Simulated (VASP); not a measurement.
What PBE and r²SCAN cost for HoAg

The system is a crystal of composition HoAg. A run at the r²SCAN level (2 atoms, 11×11×11 k mesh) finished in 12 min in VASP, with 1 MPI rank on an Intel Xeon Platinum 8488C (Sapphire Rapids).

Cell: 2 atoms, space group Pm-3m, edges of 3.591 Å, angles of 90°, 23.16 Å³ per atom. Single points with populations, computed with VASP 6.6.1. Settings: an 11×11×11 k mesh; spin-polarised. Each run used 1 MPI rank on an Intel Xeon Platinum 8488C (Sapphire Rapids).

Method  Basis                 Gap (eV)  Pressure (GPa)  Net moment (μB)  Wall time  Notes
PBE     PAW (Ag, Ho), 600 eV  none      4.7             3.55             2.3 min
PBEsol  PAW (Ag, Ho), 600 eV  none      0.3             3.55             2.5 min
r²SCAN  PAW (Ag, Ho), 800 eV  none      3.1             3.66             12 min     also field gradients

No ratio to PBE is drawn for r²SCAN, since the runs differ in settings. The time of r²SCAN includes a first step with PBE, which took 2.8 min.

Each step of the r²SCAN run was launched with:
    mpirun -np 1 vasp_std > vasp.out

Times are wall-clock times, each measured once on a host shared with other jobs, which makes it rough. Some runs may not have reached the lowest state. The results hold for the settings shown, and need not be converged.
